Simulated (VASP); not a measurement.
The cost of calculations on PtAs2S2

The system is an interface cell of composition PtAs2S2. A run at the HSE06 level (5 atoms, 6×6×1 k mesh) took 24 min in VASP, with 1 MPI rank on an AMD EPYC (Zen 5).

Cell: 5 atoms, edges of 3.542, 3.542 and 22.060 Å, angles of 90°, 90° and 120°. Single points with forces and stress, computed with VASP 6.6.1. Settings: no spin polarisation.

Method        Basis                    k mesh   Gap (eV)  Largest force (eV/Å)  Wall time  Hardware                           Notes
PBE           PAW (As, Pt, S), 400 eV  12×12×1  1.05      0.545                 2.1 min    1 MPI rank, AMD EPYC 7R13 (Zen 3)  also fields on a grid
r²SCAN+rVV10  PAW (As, Pt, S), 440 eV  12×12×1  1.19      0.103                 8.2 min    1 MPI rank, Intel Xeon             also fields on a grid
HSE06         PAW (As, Pt, S), 400 eV  6×6×1    1.76      0.387                 24 min     1 MPI rank, AMD EPYC (Zen 5)

No ratio to PBE is drawn for r²SCAN+rVV10 or HSE06, since the runs differ in hardware and settings. The times of r²SCAN+rVV10 and HSE06 include a first step with PBE, which took 82 s and 26 s. A busy host probably lengthened the run of PBE.

Each step of the HSE06 run was launched with:
    mpirun -np 1 vasp_std > vasp.out

Each time is the wall time of a single run on a shared host, where other jobs can slow it. Gaps lie between the cell's highest filled and lowest empty level on the k mesh. Results belong to these settings; their convergence is not shown here.
